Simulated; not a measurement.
# CH5FGe2: results and run times by method

CH5FGe2 (SMILES [CH3][Ge][GeH2][F]) has 9 atoms, and is taken here as neutral and with spin multiplicity 3, which need not be its ground state. A run at the r²SCAN-D4/def2-SVP level (117 basis functions) finished in 8.4 s, on 2 threads of an Arm Neoverse N1.

Neighbour distances include: Ge–Ge 2.47 Å, Ge–F 1.81 Å, Ge–C 2.04 Å, Ge–H 1.54 to 1.56 Å. Single points, run with an electronic-structure code. Settings: unrestricted. Hardware for each run: 2 threads of an Arm Neoverse N1.

| Method | Basis | Energy (hartree) | Wall time | Notes |
| --- | --- | --- | --- | --- |
| r²SCAN-D4 | def2-SVP (117 functions) | −4294.22121 | 8.4 s | no search from other starts |
| HF | STO-3G (51 functions) | −4241.81572 | 1.0 s |  |

No cost ratio is given, since the runs differ in settings.

The r²SCAN-D4/def2-SVP run was launched with `dft run input.yaml --threads 2 --pin off --max-ram 4350MiB --events-out events.jsonl --progress --plain --runs-dir runs`.

Times are wall-clock times, each measured once on a shared host, where other jobs can slow it. The times of the program are those of a development build of December 2026. Unless noted, its times include a search for a lower state from other starts. The results hold for the settings shown, and need not be converged.
